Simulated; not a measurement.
# How long does CCSD(T) take for C5H5ClO2?

C5H5ClO2 (SMILES O=C1C=C(CCl)CO1) has 13 atoms, and is taken here as neutral and with spin multiplicity 1. A run at the CCSD(T)/def2-SVP level (141 basis functions) finished in 11 s, on 4 threads of an AMD EPYC 9R45 (Zen 5). Every run below took under a minute.

Neighbour distances: C–Cl 1.82 Å, C–O 1.20 to 1.42 Å, C–C 1.34 to 1.51 Å, C–H 1.09 to 1.11 Å. Single points, run with an electronic-structure code. Each run used 4 threads of an AMD EPYC 9R45 (Zen 5).

| Method | Basis | Energy (hartree) | Correlation energy (hartree) | Wall time | Notes |
| --- | --- | --- | --- | --- | --- |
| MP2 | def2-TZVPP (329 functions) | −803.05849 | −1.43877 | 3.9 s | 12 frozen orbitals |
| CCSD(T) | def2-SVP (141 functions) | −802.30050 | −1.23736 | 11 s | 12 frozen orbitals |

No cost ratio is given, since the runs differ in settings.

Another geometry was used too. Neighbour distances: C–Cl 1.78 Å, C–O 1.19 to 1.41 Å, C–C 1.33 to 1.51 Å, C–H 1.07 to 1.10 Å. Single point, computed with an electronic-structure code. Settings: def2-SVP (141 functions); no search from other starts. r²SCAN-D4 took 0.80 s on 4 threads of an AMD EPYC 9R45 (Zen 5). Result: energy −803.56832 hartree.

The CCSD(T)/def2-SVP run was launched with `dft run input.yaml --threads 4 --pin off --max-ram 7830MiB --events-out events.jsonl --progress --plain --runs-dir runs`.

Each time is the wall time of a single run on a shared host, where other jobs can slow it. The times of the program are those of a development build of December 2026. Unless noted, its times include a search for a lower state from other starts. The results hold for the settings shown, and need not be converged.
